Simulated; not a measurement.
# What HF and r²SCAN cost for CH6ClSi2

CH6ClSi2 (SMILES [SiH3]C[SiH]Cl) has 10 atoms, and is taken here as neutral and with spin multiplicity 2. A run at the r²SCAN-D4/def2-SVP level (98 basis functions) took 1.6 s, on 2 threads of an Intel Xeon 6975P-C (Granite Rapids). Every run below took under ten seconds.

Neighbour distances: Si–Cl 2.04 Å, Si–C 1.90 to 1.91 Å, Si–H 1.46 Å, C–H 1.09 Å. Single points, run with an electronic-structure code. Settings: unrestricted. Each run used 2 threads of an Intel Xeon 6975P-C (Granite Rapids).
- r²SCAN-D4 (def2-SVP, 98 functions; no search from other starts): 1.6 s; energy −1080.44205 hartree
- HF (STO-3G, 38 functions): 0.16 s; energy −1066.71957 hartree

No cost ratio is given, since the runs differ in settings.

The r²SCAN-D4/def2-SVP run was launched with `dft run input.yaml --threads 2 --pin off --max-ram 4350MiB --events-out events.jsonl --progress --plain --runs-dir runs`.

Times are wall-clock times, each measured once on a shared host, where other jobs can slow it. The times of the program are those of a development build of December 2026. Unless noted, its times include a search for a lower state from other starts. The results hold for the settings shown, and need not be converged.
